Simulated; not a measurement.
The cost of calculations on SnSi2H3O

SnSi2H3O (SMILES O=[Si]=[Sn][SiH3]) has 7 atoms, and is taken here as neutral and with spin multiplicity 2. A run at the CCSD(T)/def2-SVP level (91 basis functions) took 19 s, on 2 threads of an Intel Xeon Platinum 8259CL (Cascade Lake).

Neighbour distances: Sn–Si 2.55 to 2.70 Å, Si–O 1.53 Å, Si–H 1.50 Å. Single points, run with an electronic-structure code. Settings: unrestricted; core potential. Hardware for each run: 2 threads of an Intel Xeon Platinum 8259CL (Cascade Lake).

Method   Basis                       Energy (hartree)  Correlation energy (hartree)  Wall time  Notes
MP2      def2-TZVPP (207 functions)  −868.64533        −0.78255                      18 s       15 frozen orbitals
CCSD(T)  def2-SVP (91 functions)     −868.07382        −0.52852                      19 s       15 frozen orbitals

No ratio is drawn from the two times, since the runs differ in settings.

Another geometry was used too. Neighbour distances: Sn–Si 2.46 to 2.61 Å, Si–O 1.51 Å, Si–H 1.47 Å. Single point, computed with an electronic-structure code. Settings: def2-SVP (91 functions); unrestricted; no search from other starts; core potential. r²SCAN-D4 took 4.5 s on 2 threads of an Intel Xeon Platinum 8259CL (Cascade Lake). Result: energy −870.04234 hartree.

The CCSD(T)/def2-SVP run was launched with:
    dft run input.yaml --threads 2 --pin off --max-ram 4350MiB --events-out events.jsonl --progress --plain --runs-dir runs

Each time is the wall time of a single run on a host shared with other jobs, which makes it rough. The program was a development build of December 2026, and later builds may differ in speed. Unless noted, its times include a search for a lower state from other starts. The results hold for the settings shown, and need not be converged.
